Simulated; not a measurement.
# How long does CCSD(T) take for C2H5FS?

C2H5FS (SMILES CC(F)S) has 9 atoms, and is taken here as neutral and with spin multiplicity 1. A run at the CCSD(T)/def2-TZVPP level (205 basis functions) needed 2.1 min, on 2 threads of an Intel Xeon at 2.5 GHz. Every run below took under five minutes.

Neighbour distances include: C–S 1.80 Å, C–F 1.38 Å, C–C 1.51 Å, S–H 1.34 Å. Single points, computed with an electronic-structure code. Hardware for each run: 2 threads of an Intel Xeon at 2.5 GHz.

| Method | Basis | Energy (hartree) | Correlation energy (hartree) | HOMO–LUMO gap (eV) | Dipole (D) | Wall time | Notes |
| --- | --- | --- | --- | --- | --- | --- | --- |
| BLYP-D4 | def2-TZVPP (205 functions) | −577.29839 | – | 5.41 | – | 6.0 s |  |
| revPBE-D4 | def2-TZVPP (205 functions) | −577.23011 | – | 5.52 | – | 5.5 s |  |
| B97M-V | def2-TZVPP (205 functions) | −577.20498 | – | 6.09 | – | 17 s |  |
| r²SCAN-D4 | def2-TZVPP (205 functions) | −577.22485 | – | 6.10 | 1.94 | 10 s | also forces |
| HSE06-D4 | def2-TZVPP (205 functions) | −576.99824 | – | 6.95 | – | 6.0 s |  |
| PBE0-D4 | def2-TZVPP (205 functions) | −577.01494 | – | 7.74 | – | 7.0 s |  |
| ωB97X-V | def2-TZVPP (205 functions) | −577.22596 | – | 12.29 | – | 14 s |  |
| PBE-QIDH | def2-TZVPP (205 functions) | −576.90170 | – | – | – | 10 s | 8 frozen orbitals |
| MP2 | def2-QZVPP (391 functions) | −576.55675 | −0.83864 | – | – | 46 s | 8 frozen orbitals |
| RPA@PBE | def2-TZVPP (205 functions) | −576.91514 | −1.26421 | – | – | 11 s | 8 frozen orbitals |
| CCSD(T) | def2-TZVPP (205 functions) | −576.54468 | −0.84607 | – | – | 2.1 min | 8 frozen orbitals |

With matching settings and hardware, PBE-QIDH/def2-TZVPP took about 1.7 times as long as BLYP-D4/def2-TZVPP, RPA@PBE/def2-TZVPP about 1.8 times and CCSD(T)/def2-TZVPP about 21 times. No ratio to BLYP-D4/def2-TZVPP is drawn for r²SCAN-D4/def2-TZVPP or MP2/def2-QZVPP, since the runs differ in settings.

The CCSD(T)/def2-TZVPP run was launched with `dft run in.yaml --threads 2 --pin off --events-out ev --progress --plain --max-ram 4352MiB`.

Each time is the wall time of a single run on a host shared with other jobs, which makes it rough. The program was a development build of December 2026, and later builds may differ in speed. Unless noted, its times include a search for a lower state from other starts. The results hold for the settings shown, and need not be converged.
